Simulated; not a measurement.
What PBE and HSE06 cost for AlSi17N24H

The system is a supercell of composition AlSi17N24H with a charge of +1 per cell. A run at the HSE06 level (43 atoms, 1×1×1 shifted k mesh) finished in 1.7 min, on 8 threads of an Arm Neoverse V1, building on an earlier run. Every run below took under five minutes.

Cell: 43 atoms, edges of 7.663, 7.663 and 8.778 Å, angles of 90°, 90° and 120°, 10.38 Å³ per atom. Single points with forces, run with an electronic-structure code. Settings: spin-polarised; total moment held. Each one ran with 8 threads of an Arm Neoverse V1.

Method  Basis                         k mesh         Gap (eV)  Largest force (eV/Å)  Net moment (μB)  Wall time  Notes
PBE     PAW (an earlier set), 420 eV  2×2×2 shifted  0.01      0.374                 1.00             27 s       started from an earlier run; also populations, field gradients and analysis of states
r²SCAN  PAW (an earlier set), 500 eV  1×1×1 shifted  0.22      0.302                 1.00             17 s
HSE06   PAW (an earlier set), 420 eV  1×1×1 shifted  0.88      0.719                 1.00             1.7 min    started from an earlier run; also populations, field gradients and analysis of states

No ratio to PBE is drawn for r²SCAN or HSE06, since the runs differ in settings. At one k point in this cell, the results of HSE06 may be off.

The HSE06 run was launched with:
    dft run input.yaml --threads 8 --pin off --max-ram 18841MiB --backend cpu --events-out ev --progress --plain --runs-dir out

Each time is the wall time of a single run on a host shared with other jobs, which makes it rough. The program was a development build of December 2026, and later builds may differ in speed. With spin, its times can include a search for a lower state. Gaps lie between the cell's highest filled and lowest empty level on the k mesh. The 1×1×1 mesh is coarse, and a denser one would cost more. Results belong to these settings; their convergence is not shown here.
